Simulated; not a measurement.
# Timings for CNSi: PBE, CCSDT(Q) and more

CNSi has 3 atoms, and is taken here as neutral and with spin multiplicity 2. A run at the CCSDT(Q)/cc-pVTZ level (94 basis functions) took 37 s, on one NVIDIA H100 GPU and 2 threads of an AMD EPYC 7R13 (Zen 3).

Neighbour distances: Si–C 1.84 Å, C–N 1.16 Å. The geometry need not be a minimum. Single points, run with an electronic-structure code.

| Method | Basis | Energy (hartree) | Correlation energy (hartree) | Wall time | Hardware | Notes |
| --- | --- | --- | --- | --- | --- | --- |
| PBE | cc-pVTZ (94 functions) | −382.03887 | – | 1.3 s | 1 × NVIDIA H100 + 2 threads, AMD EPYC 7R13 (Zen 3) | unrestricted |
| r²SCAN | cc-pVTZ (94 functions) | −382.21293 | – | 2.0 s | 1 × NVIDIA H100 + 2 threads, AMD EPYC 7R13 (Zen 3) | unrestricted |
| HF | cc-pVTZ (94 functions) | −381.22378 | – | 3.3 s | 1 thread, AMD EPYC 7R13 (Zen 3) | unrestricted |
| B3LYP | cc-pVTZ (94 functions) | −382.31643 | – | 1.9 s | 1 × NVIDIA H100 + 2 threads, AMD EPYC 7R13 (Zen 3) | unrestricted |
| PBE0 | cc-pVTZ (94 functions) | −382.05952 | – | 1.4 s | 1 × NVIDIA H100 + 2 threads, AMD EPYC 7R13 (Zen 3) | unrestricted |
| ωB97M-V | cc-pVTZ (94 functions) | −382.25508 | – | 2.4 s | 1 × NVIDIA H100 + 2 threads, AMD EPYC 7R13 (Zen 3) | unrestricted |
| PBE-QIDH | cc-pVTZ (94 functions) | −381.95333 | – | 8.0 s | 1 × NVIDIA H100 + 2 threads, AMD EPYC 7R13 (Zen 3) | 7 frozen orbitals; unrestricted |
| MP2 | 6-31G* (49 functions) | −381.48594 | −0.31943 | 1.5 s | 1 thread, Arm Neoverse V1 | 7 frozen orbitals; unrestricted |
| RPA@PBE | cc-pVTZ (94 functions) | −381.85452 | −0.66371 | 1.9 s | 1 × NVIDIA H100 + 2 threads, AMD EPYC 7R13 (Zen 3) | 7 frozen orbitals; unrestricted |
| SC-NEVPT2(3,4) | 6-31G (31 functions) | −381.33767 | – | 0.42 s | 1 thread, Arm Neoverse V1 | frozen core; restricted open-shell; no search from other starts |
| CCSD(T) | cc-pVTZ (94 functions) | −381.66443 | −0.44064 | 18 s | 1 × NVIDIA H100 + 2 threads, AMD EPYC 7R13 (Zen 3) | 7 frozen orbitals; unrestricted |
| CCSD(T) | def2-QZVPP (184 functions) | −381.69866 | −0.46397 | 28 s | 4 threads, Arm Neoverse V2 | 7 frozen orbitals; unrestricted |
| CCSDT(Q) | cc-pVTZ (94 functions) | −381.66736 | −0.44357 | 37 s | 1 × NVIDIA H100 + 2 threads, AMD EPYC 7R13 (Zen 3) | 7 frozen orbitals; unrestricted |

No ratio to PBE/cc-pVTZ is drawn for the higher levels, because of different hardware or settings or searches for a lower state. CCSDT(Q)/cc-pVTZ lies 2.93 millihartree below CCSD(T)/cc-pVTZ.

The CCSDT(Q)/cc-pVTZ run was launched with `dft run in.yaml --threads 2 --pin off --events-out ev --progress --plain --max-ram 16896MiB --backend cuda --devices 0, --max-vram 18GiB`.

Times are wall-clock times, each measured once on a host shared with other jobs, which makes it rough. Other jobs may have used the GPU too. The times of the program are those of a development build of December 2026. Unless noted, its times include a search for a lower state from other starts. The results hold for the settings shown, and need not be converged.
